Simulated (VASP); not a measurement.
# How long does r²SCAN take for Rb2NaYO6?

The system is a crystal of composition Rb2NaYO6. A run at the r²SCAN level (10 atoms, 7×7×7 k mesh) needed 6.0 min in VASP, with 1 MPI rank on an Intel Xeon 6975P-C (Granite Rapids). Every run below took under ten minutes.

Cell: 10 atoms, space group Fm-3m, edges of 6.197 Å, angles of 60°, 16.83 Å³ per atom. Single point with forces and stress, run with VASP 6.6.1. Settings: plane waves to 520 eV with PAW (Na_pv, O, Rb_sv, Y_sv); a 7×7×7 k mesh; no spin polarisation. r²SCAN took 6.0 min with 1 MPI rank on an Intel Xeon 6975P-C (Granite Rapids). Result: no gap, pressure 3.1 GPa, largest force 0.502 eV/Å.

The forces show that the atoms are well away from equilibrium. The time of r²SCAN includes a first step with PBE, which took 71 s.

Another cell: 10 atoms, space group Fm-3m, edges of 6.142 Å, angles of 60°, 16.38 Å³ per atom. Single point with forces and stress, computed with VASP 6.6.1. Settings: plane waves to 600 eV with PAW (Na_pv, O, Rb_sv, Y_sv); a 7×7×7 k mesh; no spin polarisation. PBE took 2.9 min with 1 MPI rank on an AMD EPYC (Zen 5). Result: no gap, pressure 7.3 GPa, largest force 0.608 eV/Å.

The forces show that the atoms are well away from equilibrium.

Each step of the r²SCAN run was launched with `mpirun -np 1 vasp_std > vasp.out`.

Times are wall-clock times, each measured once on a host shared with other jobs, which makes it rough. The results hold for the settings shown, and need not be converged.
